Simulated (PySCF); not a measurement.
How long does PBE0 take for C6H5F3O?

C6H5F3O (SMILES FC(F)(F)C1C=COC=C1) has 15 atoms, and is taken here as neutral and with spin multiplicity 1. A TDDFT calculation at the PBE0/def2-SVPD level (252 basis functions) needed 50 s in PySCF, on 1 thread of an Arm Neoverse V1. Every run below took under a minute.

Neighbour distances: C–F 1.34 Å, C–O 1.36 Å, C–C 1.33 to 1.54 Å, C–H 1.08 to 1.10 Å. TDDFT calculations with polarisability, computed with PySCF 2.14.0 (with in-house routines). Settings: density fitting. Each one ran with 1 thread of an Arm Neoverse V1.

Method  Basis                      Lowest singlet excitation (eV)  HOMO–LUMO gap (eV)  Wall time  Notes
PBE0    def2-SVPD (252 functions)  5.19                            6.36                50 s       6 singlets and 2 triplets
X3LYP   IGLO-II (250 functions)    5.30                            6.11                37 s       1 singlet and 5 triplets; Tamm–Dancoff; continuum solvent, cyclohexane

No ratio is drawn from the two times, since the runs differ in settings.

Times are wall-clock times, each measured once on a shared host, where other jobs can slow it. The results hold for the settings shown, and need not be converged.
